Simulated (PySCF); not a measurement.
# CF4Na: results and run times by method

CF4Na has 6 atoms, and is taken here with a charge of +1 and with spin multiplicity 1. A run at the B3LYP-D3(BJ)/def2-TZVP level (187 basis functions) finished in 4.8 s in PySCF, on 1 thread of an Arm Neoverse V1. Every run below took under ten seconds.

Neighbour distances: Na–F 2.21 Å, C–F 1.30 to 1.39 Å. Single points, run with PySCF 2.14.0 (with in-house routines). Settings: def2-TZVP (187 functions); density fitting. Hardware for each run: 1 thread of an Arm Neoverse V1.
- LDA: 9.4 s; energy −596.10079 hartree, HOMO–LUMO gap 8.26 eV
- B3LYP-D3(BJ): 4.8 s; energy −599.79564 hartree, HOMO–LUMO gap 9.98 eV
- PBE0-D3(BJ): 4.8 s; energy −599.26809 hartree, HOMO–LUMO gap 10.79 eV
- ωB97X-D3(BJ): 5.9 s; energy −599.83149 hartree, HOMO–LUMO gap 14.73 eV

On like hardware and at like settings, PBE0-D3(BJ) took about 0.51 times as long as LDA. A ratio under one can come from fewer iterations or a quieter host.

Times are wall-clock times, each measured once on a host shared with other jobs, which makes it rough. The results hold for the settings shown, and need not be converged.
